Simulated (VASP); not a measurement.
# What LDA and r²SCAN cost for C11

The system is a supercell of composition C11. A run at the r²SCAN level (11 atoms, 2×3×2 k mesh) took 6.4 min in VASP, with 1 MPI rank on an AMD EPYC (Zen 5).

Starting cell: 11 atoms, edges of 7.369, 4.912 and 8.524 Å, angles of 90°, 90° and 120°, 24.29 Å³ per atom. Relaxation of the atoms, computed with VASP 6.6.1. Settings: plane waves to 520 eV with PAW (C); a 3×4×2 k mesh; no spin polarisation. LDA took 22 min with 1 MPI rank on an Intel Xeon. Result: no gap.

Cell: 11 atoms, edges of 7.369, 4.912 and 8.524 Å, angles of 90°, 90° and 120°, 24.29 Å³ per atom. Its atoms' positions may differ from those above. Single point with forces and stress, computed with VASP 6.6.1. Settings: plane waves to 580 eV with PAW (C); a 2×3×2 k mesh; no spin polarisation. r²SCAN took 6.4 min with 1 MPI rank on an AMD EPYC (Zen 5). Result: no gap, pressure −1.8 GPa, largest force 0.081 eV/Å.

The time of r²SCAN includes a first step with PBE, which took 99 s.

Each step of the r²SCAN run was launched with `mpirun -np 1 vasp_std > vasp.out`.

Each time is the wall time of a single run on a host shared with other jobs, which makes it rough. The 2×3×2 mesh is coarse, and a denser one would cost more. Results belong to these settings; their convergence is not shown here.
